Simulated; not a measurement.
# Timings for Sr: PBE, r²SCAN and more

The system is a periodic cell of composition Sr. A run at the r²SCAN level (1 atom, 18×18×18 k mesh) finished in 85 s, on 1 thread of an Intel Xeon at 2.7 GHz. Every run below took under five minutes.

Cell: 1 atom, edges of 4.263 Å, angles of 120.1°, 120.1° and 89.8°, 54.70 Å³ per atom. Single points with forces, stress, bands on a path, DOS, Bader charges and populations, computed with an electronic-structure code. Settings: an 18×18×18 k mesh; no spin polarisation. Each run used 1 thread of an Intel Xeon at 2.7 GHz.

| Method | Basis | Gap (eV) | Pressure (GPa) | Wall time | Notes |
| --- | --- | --- | --- | --- | --- |
| PBE | PAW, 420 eV | none | 0.0 | 37 s |  |
| PBEsol | PAW, 420 eV | none | −0.6 | 44 s | also fields on a grid |
| r²SCAN | PAW, 500 eV | none | 0.4 | 85 s | also fields on a grid |

No ratio to PBE is drawn for r²SCAN, since the runs differ in settings.

The r²SCAN run was launched with `dft run input.yaml --threads 1 --pin off --max-ram 2560MiB --backend cpu --events-out ev --progress --plain --runs-dir out`.

Times are wall-clock times, each measured once on a shared host, where other jobs can slow it. The times of the program are those of a development build of December 2026. The results hold for the settings shown, and need not be converged.
